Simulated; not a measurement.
# Timings for SnHSeCl3: revPBE0 and PBE0

SnHSeCl3 has 6 atoms, and is taken here with a charge of +1 and with spin multiplicity 2. A run at the PBE0/def2-TZVPD level (260 basis functions) finished in 92 s, on 2 threads of an Intel Xeon Platinum 8259CL (Cascade Lake).

Neighbour distances: Sn–Se 2.50 Å, Sn–Cl 2.33 Å, Se–H 1.47 Å. Single point, computed with an electronic-structure code. Settings: def2-TZVPD (260 functions); unrestricted; core potential. PBE0 took 92 s on 2 threads of an Intel Xeon Platinum 8259CL (Cascade Lake). Result: energy −3996.17417 hartree.

Another geometry was used too. Neighbour distances: Sn–Se 2.52 Å, Sn–Cl 2.32 to 2.36 Å, Se–H 1.50 Å. The geometry need not be a minimum. Single point with forces, run with an electronic-structure code. Settings: def2-mTZVP (141 functions); unrestricted; core potential. revPBE0-D4 took 41 s on 4 threads of an Arm Neoverse V2. Result: energy −3996.55366 hartree.

The PBE0/def2-TZVPD run was launched with `dft run input.yaml --threads 2 --pin off --max-ram 5220MiB --events-out events.jsonl --progress --plain --runs-dir runs`.

Each time is the wall time of a single run on a host shared with other jobs, which makes it rough. The times of the program are those of a development build of December 2026. Unless noted, its times include a search for a lower state from other starts. The results hold for the settings shown, and need not be converged.
